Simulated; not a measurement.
# What PBE and PBE0 cost for Ti3Cl3

Ti3Cl3 has 6 atoms, and is taken here with a charge of −1 and with spin multiplicity 3, which need not be its ground state. A run at the PBE0-D4/def2-TZVPD level (282 basis functions) took 57 s, on 4 threads of an Arm Neoverse V2. Every run below took under five minutes.

Neighbour distances: Ti–Ti 1.96 to 2.58 Å, Ti–Cl 2.24 to 2.63 Å. Single points, run with an electronic-structure code. Settings: def2-TZVPD (282 functions); unrestricted; no search from other starts. Hardware for each run: 4 threads of an Arm Neoverse V2.
- PBE-D4 (started from an earlier run): 40 s; energy −3928.02472 hartree
- r²SCAN-D4 (started from an earlier run): 92 s; energy −3929.03550 hartree
- PBE0-D4: 57 s; energy −3928.12555 hartree

No ratio to PBE-D4 is drawn for r²SCAN-D4 or PBE0-D4, because of different settings or a start from an earlier run. The highest filled level lies above zero in at least one run, where the extra charge is then held only by the finite basis. ⟨S²⟩ of the unrestricted determinant reaches 2.92, against 2.00 for a pure spin state.

The PBE0-D4 run was launched with `dft run in.yaml --threads 4 --pin off --events-out ev --progress --plain --max-ram 4787MiB`.

Times are wall-clock times, each measured once on a host shared with other jobs, which makes it rough. The times of the program are those of a development build of December 2026. Results belong to these settings; their convergence is not shown here.
